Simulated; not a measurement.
# C2H8NSb at 3 levels of theory: results, times and hardware

C2H8NSb has 12 atoms, and is taken here as neutral and with spin multiplicity 3, which need not be its ground state. A run at the PBE0-D4/def2-TZVP level (191 basis functions) finished in 2.1 s, on 4 threads of an AMD EPYC 9R45 (Zen 5). Every run below took under ten seconds.

Neighbour distances: Sb–N 2.07 Å, C–N 1.45 Å, Sb–H 1.72 to 1.74 Å, C–H 1.10 to 1.11 Å. Single points, run with an electronic-structure code. Settings: def2-TZVP (191 functions); unrestricted; no search from other starts; core potential. Each one ran with 4 threads of an AMD EPYC 9R45 (Zen 5).
- PBE-D4 (started from an earlier run): 1.5 s; energy −375.73093 hartree
- r²SCAN-D4 (started from an earlier run): 2.1 s; energy −375.92359 hartree
- PBE0-D4: 2.1 s; energy −375.75554 hartree

No ratio to PBE-D4 is drawn for r²SCAN-D4 or PBE0-D4, because of different settings or a start from an earlier run.

The PBE0-D4 run was launched with `dft run in.yaml --threads 4 --pin off --events-out ev --progress --plain --max-ram 3916MiB`.

Each time is the wall time of a single run on a host shared with other jobs, which makes it rough. The times of the program are those of a development build of December 2026. The results hold for the settings shown, and need not be converged.
